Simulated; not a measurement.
# The cost of calculations on CH2ISi2

CH2ISi2 (SMILES I[Si]1=[Si]C1) has 6 atoms, and is taken here as neutral and with spin multiplicity 2. A run at the r²SCAN-D4/def2-SVP level (86 basis functions) needed 4.5 s, on 2 threads of an Arm Neoverse V1. Every run below took under ten seconds.

Neighbour distances: Si–I 2.59 Å, Si–Si 2.39 Å, Si–C 1.91 to 1.96 Å, C–H 1.09 Å. Single points, computed with an electronic-structure code. Settings: unrestricted. Each one ran with 2 threads of an Arm Neoverse V1.

| Method | Basis | Energy (hartree) | Wall time | Notes |
| --- | --- | --- | --- | --- |
| r²SCAN-D4 | def2-SVP (86 functions) | −915.75798 | 4.5 s | no search from other starts; core potential |
| HF | STO-3G (52 functions) | −7460.39590 | 2.4 s |  |

No ratio is drawn from the two times, since the runs differ in settings.

The r²SCAN-D4/def2-SVP run was launched with `dft run input.yaml --threads 2 --pin off --max-ram 4350MiB --events-out events.jsonl --progress --plain --runs-dir runs`.

Each time is the wall time of a single run on a host shared with other jobs, which makes it rough. The times of the program are those of a development build of December 2026. Unless noted, its times include a search for a lower state from other starts. Results belong to these settings; their convergence is not shown here.
